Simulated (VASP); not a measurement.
# SmPo at 2 levels of theory: results, times and hardware

The system is a crystal of composition SmPo. A run at the HSE06 level (2 atoms, 4×4×4 k mesh) took 71 min in VASP, with 1 MPI rank on an AMD EPYC 7R13 (Zen 3).

Cell: 2 atoms, space group Fm-3m, edges of 4.830 Å, angles of 60°, 39.84 Å³ per atom. Single points with populations and fields on a grid, run with VASP 6.6.1. Settings: spin-polarised.

| Method | Basis | k mesh | Gap (eV) | Pressure (GPa) | Net moment (μB) | Wall time | Hardware | Notes |
| --- | --- | --- | --- | --- | --- | --- | --- | --- |
| PBE+U | PAW (Po_d, Sm), 600 eV | 8×8×8 | none | −0.9 | 6.00 | 2.9 min | 1 MPI rank, Intel Xeon Platinum 8488C (Sapphire Rapids) | U = 6 eV on Sm |
| HSE06 | PAW (Po_d, Sm), 520 eV | 4×4×4 | 0.47 | −0.7 | 6.00 | 71 min | 1 MPI rank, AMD EPYC 7R13 (Zen 3) |  |

No cost ratio is given, since the runs differ in hardware and settings. The time of HSE06 includes a first step with PBE, which took 51 s. A busy host probably lengthened the run of HSE06.

Each step of the HSE06 run was launched with `mpirun -np 1 vasp_std > vasp.out`.

Each time is the wall time of a single run on a host shared with other jobs, which makes it rough. Gaps are read on the k mesh, which can miss the band edges. Some runs may not have reached the lowest state. The results hold for the settings shown, and need not be converged.
